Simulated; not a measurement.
# How long does r²SCAN take for C3H8OZn?

C3H8OZn has 13 atoms, and is taken here as neutral and with spin multiplicity 1. A run at the r²SCAN-D4/def2-SVP level (127 basis functions) needed 3.0 s, on 2 threads of an Arm Neoverse V1. Every run below took under ten seconds.

Neighbour distances include: Zn–O 2.34 Å, C–O 1.39 Å, C–C 1.32 to 1.49 Å, Zn–H 1.49 to 1.51 Å. Single points, computed with an electronic-structure code. Each one ran with 2 threads of an Arm Neoverse V1.

| Method | Basis | Energy (hartree) | Wall time | Notes |
| --- | --- | --- | --- | --- |
| r²SCAN-D4 | def2-SVP (127 functions) | −1973.16207 | 3.0 s | no search from other starts |
| HF | STO-3G (46 functions) | −1947.81075 | 2.5 s |  |

No cost ratio is given, since the runs differ in settings.

The r²SCAN-D4/def2-SVP run was launched with `dft run input.yaml --threads 2 --pin off --max-ram 4350MiB --events-out events.jsonl --progress --plain --runs-dir runs`.

Each time is the wall time of a single run on a shared host, where other jobs can slow it. The program was a development build of December 2026, and later builds may differ in speed. Unless noted, its times include a search for a lower state from other starts. The results hold for the settings shown, and need not be converged.
